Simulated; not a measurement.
The cost of calculations on Lu2Ni2In

The system is a crystal of composition Lu2Ni2In. A relaxation of cell and atoms at the r²SCAN level (5 atoms, 8×8×10 k mesh) finished in 2.2 min, on 8 threads of an Arm Neoverse V1. Every run below took under five minutes.

Starting cell: 5 atoms, space group Cmmm, edges of 7.276, 7.276 and 3.545 Å, angles of 90°, 90° and 149.4°, 19.11 Å³ per atom. Relaxations of cell and atoms, computed with an electronic-structure code. Further output: fields on a grid. Settings: an 8×8×10 k mesh; no spin polarisation.

Method  Basis        Relaxed volume (Å³/atom)  Gap (eV)  Wall time  Hardware
PBE     PAW, 420 eV  19.59                     none      89 s       8 threads, Arm Neoverse N1
PBEsol  PAW, 420 eV  18.61                     none      1.7 min    8 threads, Arm Neoverse N1
r²SCAN  PAW, 500 eV  19.03                     none      2.2 min    8 threads, Arm Neoverse V1

No ratio to PBE is drawn for r²SCAN, since the runs differ in hardware and settings.

The r²SCAN run was launched with:
    dft run input.yaml --threads 8 --pin off --max-ram 14336MiB --backend cpu --events-out ev --progress --plain --runs-dir out

Each time is the wall time of a single run on a host shared with other jobs, which makes it rough. The times of the program are those of a development build of December 2026. The results hold for the settings shown, and need not be converged.
